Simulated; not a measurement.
The cost of calculations on SiHSF

SiHSF has 4 atoms, and is taken here with a charge of +1 and with spin multiplicity 2. A run at the CCSD(T)/def2-QZVPP level (227 basis functions) needed 7.0 s, on one NVIDIA H100 GPU and 2 threads of an AMD EPYC 7R13 (Zen 3). Every run below took under ten seconds.

Neighbour distances: Si–S 2.15 Å, Si–F 1.62 Å, S–H 1.35 Å. Single points, computed with an electronic-structure code. Settings: unrestricted.

Method     Basis                       Energy (hartree)  Correlation energy (hartree)  Wall time  Hardware                                            Notes
PBE-D4     def2-TZVPP (129 functions)  −787.49869        –                             3.7 s      2 threads, AMD EPYC 7R13 (Zen 3)
r²SCAN-D4  def2-TZVPP (129 functions)  −787.80968        –                             7.5 s      2 threads, AMD EPYC 7R13 (Zen 3)
B3LYP-D4   def2-TZVPP (129 functions)  −787.94353        –                             2.8 s      2 threads, AMD EPYC 7R13 (Zen 3)
PBE0-D4    def2-TZVPP (129 functions)  −787.54679        –                             2.6 s      2 threads, AMD EPYC 7R13 (Zen 3)
ωB97M-V    def2-TZVPP (129 functions)  −787.83895        –                             7.0 s      2 threads, AMD EPYC 7R13 (Zen 3)
B2PLYP     def2-TZVPP (129 functions)  −787.60560        –                             6.0 s      2 threads, AMD EPYC 7R13 (Zen 3)                    11 frozen orbitals
CCSD(T)    def2-TZVPP (129 functions)  −786.83063        −0.54334                      4.1 s      1 × NVIDIA H100 + 2 threads, AMD EPYC 7R13 (Zen 3)  11 frozen orbitals
CCSD(T)    def2-QZVPP (227 functions)  −786.89893        −0.58675                      7.0 s      1 × NVIDIA H100 + 2 threads, AMD EPYC 7R13 (Zen 3)  11 frozen orbitals

No ratio to PBE-D4/def2-TZVPP is drawn for the higher levels, because of different hardware or settings or searches for a lower state.

The CCSD(T)/def2-QZVPP run was launched with:
    dft run in.yaml --threads 2 --pin off --events-out ev --progress --plain --max-ram 20480MiB --backend cuda --devices 0, --max-vram 18GiB

Times are wall-clock times, each measured once on a shared host, where other jobs can slow it. Other jobs may have used the GPU too. The times of the program are those of a development build of December 2026. Unless noted, its times include a search for a lower state from other starts. Results belong to these settings; their convergence is not shown here.
